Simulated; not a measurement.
# Timings for C7H6Se: r²SCAN, CCSD(T) and more

C7H6Se (SMILES [Se]=Cc1ccccc1) has 14 atoms, and is taken here as neutral and with spin multiplicity 1. A run at the CCSD(T)/def2-SVP level (160 basis functions) needed 71 s, on 4 threads of an Arm Neoverse V1. Every run below took under five minutes.

Neighbour distances: C–Se 1.78 Å, C–C 1.39 to 1.45 Å, C–H 1.09 to 1.10 Å. Single points, run with an electronic-structure code. Each one ran with 4 threads of an Arm Neoverse V1.
- MP2 (def2-TZVPP, 349 functions; 16 frozen orbitals): 20 s; energy −2669.85162 hartree, correlation energy −1.36801 hartree
- CCSD(T) (def2-SVP, 160 functions; 16 frozen orbitals): 71 s; energy −2669.12909 hartree, correlation energy −1.23360 hartree

No cost ratio is given, since the runs differ in settings.

Another geometry was used too. Neighbour distances: C–Se 1.77 Å, C–C 1.38 to 1.43 Å, C–H 1.08 to 1.09 Å. Single point, run with an electronic-structure code. Settings: def2-SVP (160 functions); no search from other starts. r²SCAN-D4 took 2.5 s on 4 threads of an Arm Neoverse V1. Result: energy −2671.23725 hartree.

The CCSD(T)/def2-SVP run was launched with `dft run input.yaml --threads 4 --pin off --max-ram 7830MiB --events-out events.jsonl --progress --plain --runs-dir runs`.

Each time is the wall time of a single run on a shared host, where other jobs can slow it. The times of the program are those of a development build of December 2026. Unless noted, its times include a search for a lower state from other starts. Results belong to these settings; their convergence is not shown here.
